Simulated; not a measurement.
What PBE and PBE0 cost for C2H9NSn

C2H9NSn has 13 atoms, and is taken here with a charge of +1 and with spin multiplicity 2. A run at the PBE0-D4/def2-TZVP level (197 basis functions) took 9.0 s, on 2 threads of an Arm Neoverse V2, building on an earlier run. Every run below took under a minute.

Neighbour distances include: Sn–N 2.07 Å, Sn–C 2.16 Å, C–N 1.46 Å, Sn–H 1.73 to 1.75 Å. Single points, computed with an electronic-structure code. Settings: def2-TZVP (197 functions); unrestricted; no search from other starts; core potential; started from an earlier run. Each run used 2 threads of an Arm Neoverse V2.

Method     Energy (hartree)  Wall time
PBE-D4     −350.21806        6.5 s
r²SCAN-D4  −350.40108        12 s
PBE0-D4    −350.24487        9.0 s

No ratio to PBE-D4 is drawn for r²SCAN-D4 or PBE0-D4, because of a start from an earlier run.

The PBE0-D4 run was launched with:
    dft run in.yaml --threads 2 --pin off --events-out ev --progress --plain --max-ram 4352MiB

Times are wall-clock times, each measured once on a host shared with other jobs, which makes it rough. The times of the program are those of a development build of December 2026. The results hold for the settings shown, and need not be converged.
